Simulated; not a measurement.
# What r²SCAN and CCSD(T) cost for CH6InN

CH6InN (SMILES C=[NH+][InH3-]) has 9 atoms, and is taken here as neutral and with spin multiplicity 1. A run at the CCSD(T)/def2-TZVP level (148 basis functions) finished in 39 s, on 2 threads of an Intel Xeon at 2.5 GHz (Skylake/Cascade Lake). Every run below took under a minute.

Neighbour distances include: In–N 2.38 Å, C–N 1.27 Å, In–H 1.74 to 1.75 Å, N–H 1.02 Å. Single points, computed with an electronic-structure code. Settings: core potential. Hardware for each run: 2 threads of an Intel Xeon at 2.5 GHz (Skylake/Cascade Lake).

| Method | Basis | Energy (hartree) | Correlation energy (hartree) | HOMO–LUMO gap (eV) | Dipole (D) | Wall time | Notes |
| --- | --- | --- | --- | --- | --- | --- | --- |
| PBE0 | def2-TZVPD (184 functions) | −286.46458 | – | 5.31 | 5.22 | 8.7 s | also forces |
| CCSD(T) | def2-TZVP (148 functions) | −285.72523 | −0.71721 | – | – | 39 s | 6 frozen orbitals |

No ratio is drawn from the two times, since the runs differ in settings.

Another geometry was used too. Neighbour distances include: In–N 2.31 Å, C–N 1.25 Å, In–H 1.69 Å, N–H 1.02 Å. Single point, computed with an electronic-structure code. Settings: def2-SVP (84 functions); no search from other starts; core potential. r²SCAN-D4 took 2.4 s on 2 threads of an Intel Xeon at 2.5 GHz (Skylake/Cascade Lake). Result: energy −286.47231 hartree.

The CCSD(T)/def2-TZVP run was launched with `dft run input.yaml --threads 2 --pin off --max-ram 4350MiB --events-out events.jsonl --progress --plain --runs-dir runs`.

Each time is the wall time of a single run on a shared host, where other jobs can slow it. The program was a development build of December 2026, and later builds may differ in speed. Unless noted, its times include a search for a lower state from other starts. The results hold for the settings shown, and need not be converged.
